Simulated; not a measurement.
# Timings for C2H5BN: PBE, CCSD(T) and more

C2H5BN has 9 atoms, and is taken here with a charge of −1 and with spin multiplicity 1. A run at the CCSD(T)/def2-TZVPPD level (233 basis functions) took 10 min, on 2 threads of an Arm Neoverse V1.

Neighbour distances: C–N 1.24 to 1.26 Å, B–C 1.61 Å, C–H 1.10 to 1.11 Å, B–H 1.23 to 1.24 Å. Single points, run with an electronic-structure code. Settings: def2-TZVPPD (233 functions). Each run used 2 threads of an Arm Neoverse V1.
- PBE-D4: 3.1 s; energy −158.62639 hartree
- r²SCAN-D4: 6.0 s; energy −158.73369 hartree
- B3LYP-D4: 4.2 s; energy −158.85457 hartree
- PBE0-D4: 3.8 s; energy −158.63148 hartree, HOMO–LUMO gap 4.77 eV
- ωB97M-V: 13 s; energy −158.74837 hartree
- CCSD(T) (4 frozen orbitals): 10 min; energy −158.47328 hartree, correlation energy −0.72945 hartree

On like hardware and at like settings, r²SCAN-D4 took about 1.9 times as long as PBE-D4, ωB97M-V about 4.0 times and CCSD(T) about 200 times.

The CCSD(T) run was launched with `dft run in.yaml --threads 2 --pin off --events-out ev --progress --plain --max-ram 4352MiB`.

Each time is the wall time of a single run on a shared host, where other jobs can slow it. The times of the program are those of a development build of December 2026. Unless noted, its times include a search for a lower state from other starts. Results belong to these settings; their convergence is not shown here.
